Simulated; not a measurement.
# What r²SCAN and CCSD(T) cost for C7H4OS

C7H4OS (SMILES C#Cc1csc(C=O)c1) has 13 atoms, and is taken here as neutral and with spin multiplicity 1. A run at the CCSD(T)/def2-SVP level (150 basis functions) finished in 88 s, on 2 threads of an Arm Neoverse V1.

Neighbour distances: C–S 1.72 to 1.74 Å, C–O 1.21 Å, C–C 1.21 to 1.46 Å, C–H 1.07 to 1.12 Å. Single points, computed with an electronic-structure code. Each run used 2 threads of an Arm Neoverse V1.
- PBE0 (def2-SVPD, 222 functions; also forces): 15 s; energy −741.58777 hartree, HOMO–LUMO gap 4.85 eV, dipole 3.41 D
- MP2 (def2-TZVPP, 346 functions; 13 frozen orbitals): 29 s; energy −741.32899 hartree, correlation energy −1.47879 hartree
- CCSD(T) (def2-SVP, 150 functions; 13 frozen orbitals): 88 s; energy −740.61999 hartree, correlation energy −1.29856 hartree

No ratio to PBE0/def2-SVPD is drawn for MP2/def2-TZVPP or CCSD(T)/def2-SVP, since the runs differ in settings.

Another geometry was used too. Neighbour distances: C–S 1.70 to 1.74 Å, C–O 1.21 Å, C–C 1.20 to 1.44 Å, C–H 1.05 to 1.11 Å. Single point, run with an electronic-structure code. Settings: def2-SVP (150 functions); no search from other starts. r²SCAN-D4 took 3.9 s on 2 threads of an Arm Neoverse V1. Result: energy −741.88390 hartree, HOMO–LUMO gap 3.39 eV.

The CCSD(T)/def2-SVP run was launched with `dft run input.yaml --threads 2 --pin off --max-ram 5220MiB --events-out events.jsonl --progress --plain --runs-dir runs`.

Times are wall-clock times, each measured once on a shared host, where other jobs can slow it. The program was a development build of December 2026, and later builds may differ in speed. Unless noted, its times include a search for a lower state from other starts. Results belong to these settings; their convergence is not shown here.
